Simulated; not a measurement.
# Timings for B2AsP: PBE, HSE06 and more

The system is a crystal of composition B2AsP. A run at the HSE06 level (8 atoms, 4×4×4 k mesh) took 74 s, on 4 threads of an Arm Neoverse V2.

Cell: 8 atoms, space group I-42d, edges of 5.700 Å, angles of 131.8°, 131.8° and 70.6°, 12.63 Å³ per atom. Single points with forces, stress and bands on a path, computed with an electronic-structure code. Settings: no spin polarisation. Hardware for each run: 4 threads of an Arm Neoverse V2.
- PBE (plane waves to 420 eV with PAW; 8×8×8 mesh): 8.4 s; gap 1.19 eV, pressure 1.8 GPa, largest force 0.071 eV/Å
- r²SCAN (plane waves to 500 eV with PAW; 8×8×8 mesh): 10 s; gap 1.37 eV, pressure 0.0 GPa, largest force 0.003 eV/Å
- HSE06 (plane waves to 420 eV with PAW; 4×4×4 mesh; also fields on a grid): 74 s; gap 1.88 eV, pressure −1.3 GPa, largest force 0.007 eV/Å
- PBE0 (plane waves to 420 eV with PAW; 4×4×4 mesh): 73 s; gap 2.56 eV, pressure −1.4 GPa, largest force 0.013 eV/Å

No ratio to PBE is drawn for r²SCAN, HSE06 or PBE0, since the runs differ in settings.

Starting cell: 8 atoms, space group I-42d, edges of 5.723 Å, angles of 131.8°, 131.8° and 70.6°, 12.77 Å³ per atom. Relaxation of cell and atoms, computed with an electronic-structure code. Settings: plane waves to 500 eV with PAW; an 8×8×8 k mesh; no spin polarisation. r²SCAN took 26 s on 4 threads of an Arm Neoverse V2. Result: relaxed volume 12.63 Å³/atom, gap 1.37 eV.

The HSE06 run was launched with `dft run input.yaml --threads 4 --pin off --max-ram 6451MiB --backend cpu --events-out ev --progress --plain --runs-dir out`.

Each time is the wall time of a single run on a shared host, where other jobs can slow it. The times of the program are those of a development build of December 2026. Gaps are read on the k mesh, which can miss the band edges. The results hold for the settings shown, and need not be converged.
